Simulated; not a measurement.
# What PBE and CCSD(T) cost for Mg2SiH4

Mg2SiH4 has 7 atoms, and is taken here as neutral and with spin multiplicity 1. A run at the CCSD(T)/def2-TZVPP level (162 basis functions) needed 15 s, on 2 threads of an Intel Xeon 6975P-C (Granite Rapids). Every run below took under a minute.

Neighbour distances: Si–H 1.48 to 1.49 Å. No bond of normal length joins Mg, Mg and SiH4, which come within 3.16 Å. Single points, run with an electronic-structure code. Settings: def2-TZVPP (162 functions). Hardware for each run: 2 threads of an Intel Xeon 6975P-C (Granite Rapids).
- PBE-D4: 1.1 s; energy −691.62399 hartree
- r²SCAN-D4: 1.7 s; energy −691.92804 hartree
- B3LYP-D4: 1.2 s; energy −692.11460 hartree
- PBE0-D4: 1.3 s; energy −691.69171 hartree, HOMO–LUMO gap 3.49 eV
- ωB97M-V: 3.7 s; energy −691.96791 hartree
- CCSD(T) (7 frozen orbitals): 15 s; energy −691.05335 hartree, correlation energy −0.59193 hartree

With matching settings and hardware, r²SCAN-D4 took about 1.5 times as long as PBE-D4, ωB97M-V about 3.4 times and CCSD(T) about 13 times.

The CCSD(T) run was launched with `dft run in.yaml --threads 2 --pin off --events-out ev --progress --plain --max-ram 4352MiB`.

Times are wall-clock times, each measured once on a shared host, where other jobs can slow it. The times of the program are those of a development build of December 2026. Unless noted, its times include a search for a lower state from other starts. The results hold for the settings shown, and need not be converged.
